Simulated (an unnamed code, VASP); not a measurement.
How long does r²SCAN take for BeAg2GeTe4?

The system is a crystal of composition BeAg2GeTe4. A relaxation of cell and atoms at the r²SCAN+rVV10 level (8 atoms, 6×6×6 k mesh) finished in 2.8 min in the unnamed code, on 4 threads of an Arm Neoverse V1.

Starting cell: 8 atoms, space group I-4, edges of 7.281 Å, angles of 129.8°, 129.8° and 73.7°, 27.78 Å³ per atom. Relaxation of cell and atoms, run with the unnamed code. Settings: plane waves to 500 eV with PAW; a 6×6×6 k mesh; no spin polarisation. r²SCAN+rVV10 took 2.8 min on 4 threads of an Arm Neoverse V1. Result: relaxed volume 28.20 Å³/atom, gap 0.57 eV.

The cell is the same as at the start above. Single point with forces and stress, computed with VASP 6.6.1. Settings: plane waves to 600 eV with PAW (Ag, Be, Ge_d, Te); a 6×6×6 k mesh; no spin polarisation; PBEsol. Result: gap 0.23 eV, pressure 0.1 GPa, largest force 0.023 eV/Å.

The r²SCAN+rVV10 run was launched with:
    dft run input.yaml --threads 4 --pin off --max-ram 4608MiB --backend cpu --events-out ev --progress --plain --runs-dir out

Times are wall-clock times, each measured once on a shared host, where other jobs can slow it. The unnamed code was a development build of December 2026, and later builds may differ in speed. Gaps are read on the k mesh, which can miss the band edges. Results belong to these settings; their convergence is not shown here.
